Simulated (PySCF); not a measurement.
# Si2H5SCl: results and run times by method

Si2H5SCl (SMILES [SiH3]S[SiH2]Cl) has 9 atoms, and is taken here as neutral and with spin multiplicity 1. An NMR calculation at the PBE0/pcSseg-1 level (121 basis functions) needed 12 s in PySCF, on 1 thread of an Arm Neoverse V1. Every run below took under a minute.

Neighbour distances: Si–Cl 2.07 Å, Si–S 2.13 to 2.16 Å, Si–H 1.49 Å. NMR calculations, run with PySCF 2.14.0 (with in-house routines). Settings: pcSseg-1 (121 functions); density fitting. Hardware for each run: 1 thread of an Arm Neoverse V1.

| Method | Mean H shielding (ppm) | HOMO–LUMO gap (eV) | Wall time | Notes |
| --- | --- | --- | --- | --- |
| LDA | 25.35 | 5.25 | 8.0 s |  |
| PBE0 | 26.19 | 7.49 | 12 s | also field gradients and fields on a grid |

No ratio is drawn from the two times, since the runs differ in settings.

Each time is the wall time of a single run on a shared host, where other jobs can slow it. The results hold for the settings shown, and need not be converged.
